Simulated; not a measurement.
Timings for C2HNaO: PBE, CCSD(T) and more

C2HNaO (SMILES OC#[C][Na]) has 5 atoms, and is taken here as neutral and with spin multiplicity 1. A run at the CCSD(T)/def2-TZVPP level (139 basis functions) finished in 6.0 s, on 2 threads of an AMD EPYC 9R45 (Zen 5). Every run below took under ten seconds.

Neighbour distances: Na–C 2.19 Å, C–O 1.32 Å, C–C 1.22 Å, O–H 0.96 Å. Single points, run with an electronic-structure code. Settings: def2-TZVPP (139 functions). Each run used 2 threads of an AMD EPYC 9R45 (Zen 5).

Method     Energy (hartree)  Correlation energy (hartree)  HOMO–LUMO gap (eV)  Wall time  Notes
PBE-D4     −314.01106        –                             –                   0.50 s
r²SCAN-D4  −314.18554        –                             –                   0.90 s
B3LYP-D4   −314.31908        –                             –                   0.65 s
PBE0-D4    −314.02301        –                             3.67                0.65 s
ωB97M-V    −314.23981        –                             –                   2.0 s
CCSD(T)    −313.75276        −0.74923                      –                   6.0 s      4 frozen orbitals

With matching settings and hardware, CCSD(T) took about 2.9 times as long as ωB97M-V.

The CCSD(T) run was launched with:
    dft run in.yaml --threads 2 --pin off --events-out ev --progress --plain --max-ram 4352MiB

Each time is the wall time of a single run on a host shared with other jobs, which makes it rough. The program was a development build of December 2026, and later builds may differ in speed. Unless noted, its times include a search for a lower state from other starts. The results hold for the settings shown, and need not be converged.
